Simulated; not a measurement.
# C2H3FSi2: results and run times by method

C2H3FSi2 (SMILES F[Si]1=[SiH]C=C1) has 8 atoms, and is taken here as neutral and with spin multiplicity 1. A run at the r²SCAN-D4/def2-SVP level (93 basis functions) finished in 3.3 s, on 1 thread of an Arm Neoverse V2.

Neighbour distances include: Si–Si 2.38 Å, Si–F 1.67 Å, Si–C 1.87 to 1.92 Å, C–C 1.34 Å. Single points, computed with an electronic-structure code. Each run used 1 thread of an Arm Neoverse V2.

| Method | Basis | Energy (hartree) | Wall time | Notes |
| --- | --- | --- | --- | --- |
| r²SCAN-D4 | def2-SVP (93 functions) | −756.29507 | 3.3 s | no search from other starts |
| HF | STO-3G (36 functions) | −745.65819 | 0.22 s |  |

No ratio is drawn from the two times, since the runs differ in settings.

The r²SCAN-D4/def2-SVP run was launched with `dft run input.yaml --threads 1 --pin off --max-ram 2610MiB --events-out events.jsonl --progress --plain --runs-dir runs`.

Times are wall-clock times, each measured once on a host shared with other jobs, which makes it rough. The program was a development build of December 2026, and later builds may differ in speed. Unless noted, its times include a search for a lower state from other starts. Results belong to these settings; their convergence is not shown here.
